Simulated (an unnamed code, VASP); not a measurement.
# The cost of calculations on LiBi

The system is a crystal of composition LiBi. A run at the r²SCAN level (2 atoms, 11×11×11 k mesh) finished in 5.4 min in VASP, with 1 MPI rank on an Intel Xeon.

Starting cell: 2 atoms, space group F-43m, edges of 4.758 Å, angles of 60°, 38.09 Å³ per atom. Relaxation of cell and atoms, computed with the unnamed code. Settings: plane waves to 420 eV with PAW; a 6×6×6 k mesh; no spin polarisation; PBE. Result: relaxed volume 31.27 Å³/atom, no gap.

Another cell: 2 atoms, space group F-43m, edges of 4.429 Å, angles of 60°, 30.71 Å³ per atom. Single point with fields on a grid, computed with VASP 6.6.1. Settings: plane waves to 830 eV with PAW (Bi_d, Li_sv); an 11×11×11 k mesh; no spin polarisation. r²SCAN took 5.4 min with 1 MPI rank on an Intel Xeon. Result: no gap, pressure 0.0 GPa.

The time of r²SCAN includes a first step with PBE, which took 70 s.

Each step of the r²SCAN run was launched with `mpirun -np 1 vasp_std > vasp.out`.

Times are wall-clock times, each measured once on a host shared with other jobs, which makes it rough. The results hold for the settings shown, and need not be converged.
